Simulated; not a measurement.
# YTi2Ga4: results and run times by method

The system is a crystal of composition YTi2Ga4. A run at the r²SCAN level (7 atoms, 6×6×10 k mesh) needed 17 s, on 1 thread of an AMD EPYC 9R45 (Zen 5).

Cell: 7 atoms, space group P4/mmm, edges of 6.634, 6.634 and 2.947 Å, angles of 90°, 18.53 Å³ per atom. Single points with forces and stress, run with an electronic-structure code. Settings: a 6×6×10 k mesh; no spin polarisation. Each run used 1 thread of an AMD EPYC 9R45 (Zen 5).

| Method | Basis | Gap (eV) | Pressure (GPa) | Largest force (eV/Å) | Wall time | Notes |
| --- | --- | --- | --- | --- | --- | --- |
| PBE | PAW, 420 eV | none | 0.0 | 0.003 | 43 s | also bands on a path, DOS, Bader charges and populations |
| r²SCAN | PAW, 500 eV | none | −2.0 | 0.127 | 17 s |  |

No cost ratio is given, since the runs differ in settings.

The r²SCAN run was launched with `dft run input.yaml --threads 1 --pin off --max-ram 2560MiB --backend cpu --events-out ev --progress --plain --runs-dir out`.

Times are wall-clock times, each measured once on a host shared with other jobs, which makes it rough. The times of the program are those of a development build of December 2026. The results hold for the settings shown, and need not be converged.
